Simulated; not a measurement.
# C6H5NO: results and run times by method

C6H5NO (SMILES C#CC1(C#N)COC1) has 13 atoms, and is taken here as neutral and with spin multiplicity 1. A run at the CCSD(T)/def2-SVP level (137 basis functions) finished in 64 s, on 2 threads of an Arm Neoverse V1. Every run below took under five minutes.

Neighbour distances: C–O 1.41 Å, C–N 1.16 Å, C–C 1.21 to 1.56 Å, C–H 1.07 to 1.10 Å. Single points, computed with an electronic-structure code. Each run used 2 threads of an Arm Neoverse V1.

| Method | Basis | Energy (hartree) | Correlation energy (hartree) | Wall time | Notes |
| --- | --- | --- | --- | --- | --- |
| MP2 | def2-TZVPP (318 functions) | −360.79187 | −1.35418 | 19 s | 8 frozen orbitals |
| CCSD(T) | def2-SVP (137 functions) | −360.21992 | −1.19518 | 64 s | 8 frozen orbitals |

No cost ratio is given, since the runs differ in settings.

Another geometry was used too. Neighbour distances: C–O 1.42 Å, C–N 1.14 Å, C–C 1.20 to 1.55 Å, C–H 1.05 to 1.09 Å. Single point, run with an electronic-structure code. Settings: def2-SVP (137 functions); no search from other starts. r²SCAN-D4 took 4.2 s on 2 threads of an Arm Neoverse V1. Result: energy −360.99374 hartree, HOMO–LUMO gap 5.76 eV.

The CCSD(T)/def2-SVP run was launched with `dft run input.yaml --threads 2 --pin off --max-ram 5220MiB --events-out events.jsonl --progress --plain --runs-dir runs`.

Times are wall-clock times, each measured once on a host shared with other jobs, which makes it rough. The times of the program are those of a development build of December 2026. Unless noted, its times include a search for a lower state from other starts. Results belong to these settings; their convergence is not shown here.
